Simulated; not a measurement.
# The cost of calculations on SiH3SO

SiH3SO has 6 atoms, and is taken here with a charge of +1 and with spin multiplicity 1. A run at the CCSD(T)/def2-TZVPP level (157 basis functions) finished in 15 s, on 2 threads of an Arm Neoverse V1.

Neighbour distances: Si–S 1.90 Å, Si–O 1.81 Å, Si–H 1.47 Å, O–H 0.97 Å. Single points, run with an electronic-structure code. Settings: def2-TZVPP (157 functions). Hardware for each run: 2 threads of an Arm Neoverse V1.

| Method | Energy (hartree) | Correlation energy (hartree) | HOMO–LUMO gap (eV) | Wall time | Notes |
| --- | --- | --- | --- | --- | --- |
| PBE-D4 | −764.11158 | – | – | 1.4 s |  |
| r²SCAN-D4 | −764.41681 | – | – | 2.8 s |  |
| B3LYP-D4 | −764.55097 | – | – | 1.9 s |  |
| PBE0-D4 | −764.16715 | – | 5.55 | 1.8 s |  |
| ωB97M-V | −764.44030 | – | – | 6.5 s |  |
| CCSD(T) | −763.46066 | −0.57129 | – | 15 s | 11 frozen orbitals |

With matching settings and hardware, r²SCAN-D4 took about 2.1 times as long as PBE-D4, ωB97M-V about 4.8 times and CCSD(T) about 11 times.

The CCSD(T) run was launched with `dft run in.yaml --threads 2 --pin off --events-out ev --progress --plain --max-ram 4352MiB`.

Each time is the wall time of a single run on a shared host, where other jobs can slow it. The times of the program are those of a development build of December 2026. Unless noted, its times include a search for a lower state from other starts. Results belong to these settings; their convergence is not shown here.
